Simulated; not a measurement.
ZrH3O3I: results and run times by method

ZrH3O3I has 8 atoms, and is taken here as neutral and with spin multiplicity 3, which need not be its ground state. A run at the PBE0/def2-TZVPD level (246 basis functions) took 4.8 min, on 2 threads of an Arm Neoverse V1. Every run below took under five minutes.

Neighbour distances: Zr–I 2.77 Å, Zr–O 1.91 Å, O–H 0.96 Å. Single point, run with an electronic-structure code. Settings: def2-TZVPD (246 functions); unrestricted; core potential. PBE0 took 4.8 min on 2 threads of an Arm Neoverse V1. Result: energy −572.18623 hartree.

Another geometry was used too. Neighbour distances: Zr–I 2.77 Å, Zr–O 1.87 Å, O–H 0.96 Å. Single point, computed with an electronic-structure code. Settings: def2-SVP (114 functions); unrestricted; no search from other starts; core potential. r²SCAN-D4 took 28 s on 2 threads of an Intel Xeon at 2.5 GHz (Skylake/Cascade Lake). Result: energy −572.12984 hartree.

The PBE0/def2-TZVPD run was launched with:
    dft run input.yaml --threads 2 --pin off --max-ram 5220MiB --events-out events.jsonl --progress --plain --runs-dir runs

Times are wall-clock times, each measured once on a shared host, where other jobs can slow it. The times of the program are those of a development build of December 2026. Unless noted, its times include a search for a lower state from other starts. The results hold for the settings shown, and need not be converged.
